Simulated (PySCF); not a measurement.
# C4H16Si4 at 2 levels of theory: results, times and hardware

C4H16Si4 (SMILES [SiH3][SiH2][SiH2][SiH2]C1CCC1) has 24 atoms, and is taken here as neutral and with spin multiplicity 1. An NMR calculation at the PBE0/pcSseg-1 level (244 basis functions) took 57 s in PySCF, on 1 thread of an Arm Neoverse V2. Every run below took under five minutes.

Neighbour distances include: Si–Si 2.35 Å, Si–C 1.89 Å, C–C 1.54 to 1.55 Å, Si–H 1.50 Å. NMR calculations, run with PySCF 2.14.0 (with in-house routines). Settings: pcSseg-1 (244 functions); density fitting. Each one ran with 1 thread of an Arm Neoverse V2.
- PBE0 (also field gradients): 57 s; mean C shielding 158.7 ppm, mean H shielding 28.36 ppm, HOMO–LUMO gap 7.55 eV
- ωB97X-D: 72 s; mean C shielding 160.1 ppm, mean H shielding 28.54 ppm, HOMO–LUMO gap 11.01 eV

No ratio is drawn from the two times, since the runs differ in settings.

Each time is the wall time of a single run on a shared host, where other jobs can slow it. Results belong to these settings; their convergence is not shown here.
